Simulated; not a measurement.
# The cost of calculations on Ga48GeO71

The system is a supercell of composition Ga48GeO71 with a charge of −2 per cell. A run at the HSE06 level (120 atoms, 1×1×1 shifted k mesh) needed 56 s, on one NVIDIA GB200 GPU and 8 threads of an Arm Neoverse V2. Every run below took under a minute.

Cell: 120 atoms, edges of 12.277, 9.142 and 11.621 Å, angles of 90°, 103.7° and 90°, 10.56 Å³ per atom. Single point with forces, populations and analysis of states, run with an electronic-structure code. Settings: plane waves to 420 eV with PAW; a 1×1×1 shifted k mesh; no spin polarisation; symmetry off. HSE06 took 56 s on one NVIDIA GB200 GPU and 8 threads of an Arm Neoverse V2. Result: gap 0.80 eV, largest force 0.222 eV/Å.

At one k point in this cell, the results of HSE06 may be off.

Starting cell: 120 atoms, edges of 12.277, 9.142 and 11.621 Å, angles of 90°, 103.7° and 90°, 10.56 Å³ per atom. Its atoms' positions may differ from those above. Relaxation of the atoms, run with an electronic-structure code. Further output: populations. Settings: plane waves to 420 eV with PAW; a 1×1×1 shifted k mesh; no spin polarisation; symmetry off. PBEsol took 11 s on one NVIDIA GB200 GPU and 8 threads of an Arm Neoverse V2. Result: gap 0.69 eV.

The HSE06 run was launched with `dft run in.yaml --threads 8 --pin off --max-ram 118750MiB --runs-dir r --events-out ev --progress --plain --backend cuda --devices 0, --max-vram 170GiB`.

Times are wall-clock times, each measured once on a shared host, where other jobs can slow it. Other jobs may have used the GPU too. The program was a development build of December 2026, and later builds may differ in speed. Gaps lie between the cell's highest filled and lowest empty level on the k mesh. The results hold for the settings shown, and need not be converged.
